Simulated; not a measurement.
# What BLYP and CCSD(T) cost for CH2F2OZn

CH2F2OZn (SMILES FC(F)[O][ZnH]) has 7 atoms, and is taken here as neutral and with spin multiplicity 1. A run at the CCSD(T)/def2-TZVPP level (216 basis functions) finished in 3.5 min, on 4 threads of an Arm Neoverse N1. Every run below took under five minutes.

Neighbour distances include: Zn–O 1.81 Å, C–F 1.38 Å, C–O 1.31 Å, Zn–H 1.51 Å. Single points, computed with an electronic-structure code. Each one ran with 4 threads of an Arm Neoverse N1.

| Method | Basis | Energy (hartree) | Correlation energy (hartree) | HOMO–LUMO gap (eV) | Dipole (D) | Wall time | Notes |
| --- | --- | --- | --- | --- | --- | --- | --- |
| BLYP-D4 | def2-TZVPP (216 functions) | −2093.83504 | – | 6.07 | – | 2.9 s |  |
| revPBE-D4 | def2-TZVPP (216 functions) | −2093.56732 | – | 6.15 | – | 2.8 s |  |
| B97M-V | def2-TZVPP (216 functions) | −2093.32830 | – | 6.71 | – | 12 s |  |
| r²SCAN-D4 | def2-TZVPP (216 functions) | −2093.62838 | – | 6.91 | 1.77 | 7.0 s | also forces |
| HSE06-D4 | def2-TZVPP (216 functions) | −2093.20271 | – | 7.87 | – | 4.6 s |  |
| PBE0-D4 | def2-TZVPP (216 functions) | −2093.21774 | – | 8.63 | – | 4.7 s |  |
| r²SCANh-D4 | def2-TZVPP (216 functions) | −2093.59391 | – | 7.83 | – | 7.5 s |  |
| B2PLYP | def2-TZVPP (216 functions) | −2093.31368 | – | – | – | 7.0 s | 13 frozen orbitals |
| MP2 | def2-QZVPP (388 functions) | −2092.31156 | −1.51792 | – | – | 24 s | 13 frozen orbitals |
| RPA@PBE | def2-TZVPP (216 functions) | −2092.64003 | −1.99611 | – | – | 7.0 s | 13 frozen orbitals |
| CCSD(T) | def2-TZVPP (216 functions) | −2092.14801 | −1.41017 | – | – | 3.5 min | 13 frozen orbitals |

With matching settings and hardware, B2PLYP/def2-TZVPP took about 2.5 times as long as BLYP-D4/def2-TZVPP, RPA@PBE/def2-TZVPP about 2.5 times and CCSD(T)/def2-TZVPP about 74 times. No ratio to BLYP-D4/def2-TZVPP is drawn for r²SCAN-D4/def2-TZVPP or MP2/def2-QZVPP, since the runs differ in settings.

The CCSD(T)/def2-TZVPP run was launched with `dft run in.yaml --threads 4 --pin off --events-out ev --progress --plain --max-ram 10444MiB`.

Times are wall-clock times, each measured once on a shared host, where other jobs can slow it. The times of the program are those of a development build of December 2026. Unless noted, its times include a search for a lower state from other starts. The results hold for the settings shown, and need not be converged.
